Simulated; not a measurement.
# MgSi128 at 5 levels of theory: results, times and hardware

The system is a supercell of composition MgSi128 with a charge of +2 per cell. A run at the HSE06 level (129 atoms, 1×1×1 shifted k mesh) took 84 s, on one NVIDIA GB300 GPU and 8 threads of an Arm Neoverse V2. Every run below took under five minutes.

Cell: 129 atoms, edges of 15.366 Å, angles of 60°, 19.89 Å³ per atom. Single points with forces, populations and analysis of states, run with an electronic-structure code. Settings: a 1×1×1 shifted k mesh; no spin polarisation; symmetry off.

| Method | Basis | Gap (eV) | Largest force (eV/Å) | Wall time | Hardware |
| --- | --- | --- | --- | --- | --- |
| LDA | PAW, 420 eV | 0.56 | 0.073 | 16 s | 1 × NVIDIA H100 + 4 threads, AMD EPYC 7R13 (Zen 3) |
| PBE | PAW, 420 eV | 0.66 | 0.013 | 17 s | 1 × NVIDIA H100 + 4 threads, AMD EPYC 7R13 (Zen 3) |
| r²SCAN | PAW, 500 eV | 0.88 | 0.069 | 14 s | 1 × NVIDIA GB300 + 8 threads, Arm Neoverse V2 |
| HSE06 | PAW, 420 eV | 1.28 | 0.081 | 84 s | 1 × NVIDIA GB300 + 8 threads, Arm Neoverse V2 |
| PBE0 | PAW, 420 eV | 1.97 | 0.089 | 2.1 min | 1 × NVIDIA H100 + 4 threads, AMD EPYC 7R13 (Zen 3) |

No ratio to PBE is drawn for r²SCAN, HSE06 or PBE0, because of different hardware or settings or a GPU on a shared host. The gap is 0.62 eV wider with HSE06 than with PBE.

The HSE06 run was launched with `dft run in.yaml --threads 8 --pin off --max-ram 118750MiB --runs-dir r --events-out ev --progress --plain --backend cuda --devices 0,`.

Times are wall-clock times, each measured once on a shared host, where other jobs can slow it. Other jobs may have used the GPU too. The program was a development build of December 2026, and later builds may differ in speed. Gaps lie between the cell's highest filled and lowest empty level on the k mesh. Results belong to these settings; their convergence is not shown here.
